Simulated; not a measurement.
# How long does CCSD(T) take for C4H7BOSi?

C4H7BOSi (SMILES BC1=C(O)C=C[SiH2]1) has 14 atoms, and is taken here as neutral and with spin multiplicity 1. A run at the CCSD(T)/def2-SVP level (137 basis functions) took 23 s, on 2 threads of an Intel Xeon Platinum 8488C (Sapphire Rapids).

Neighbour distances include: Si–C 1.86 to 1.89 Å, C–O 1.33 Å, C–C 1.35 to 1.48 Å, B–C 1.52 Å. Single points, run with an electronic-structure code. Each run used 2 threads of an Intel Xeon Platinum 8488C (Sapphire Rapids).

| Method | Basis | Energy (hartree) | Correlation energy (hartree) | Wall time | Notes |
| --- | --- | --- | --- | --- | --- |
| MP2 | def2-TZVPP (326 functions) | −545.17421 | −1.07875 | 13 s | 11 frozen orbitals |
| CCSD(T) | def2-SVP (137 functions) | −544.67307 | −0.97061 | 23 s | 11 frozen orbitals |

No ratio is drawn from the two times, since the runs differ in settings.

Another geometry was used too. Neighbour distances include: Si–C 1.89 Å, C–O 1.35 Å, C–C 1.34 to 1.46 Å, B–C 1.52 Å. Single point, run with an electronic-structure code. Settings: def2-SVP (137 functions); no search from other starts. r²SCAN-D4 took 2.1 s on 2 threads of an Intel Xeon Platinum 8488C (Sapphire Rapids). Result: energy −545.69803 hartree, HOMO–LUMO gap 3.15 eV.

The CCSD(T)/def2-SVP run was launched with `dft run input.yaml --threads 2 --pin off --max-ram 5220MiB --events-out events.jsonl --progress --plain --runs-dir runs`.

Times are wall-clock times, each measured once on a host shared with other jobs, which makes it rough. The program was a development build of December 2026, and later builds may differ in speed. Unless noted, its times include a search for a lower state from other starts. Results belong to these settings; their convergence is not shown here.
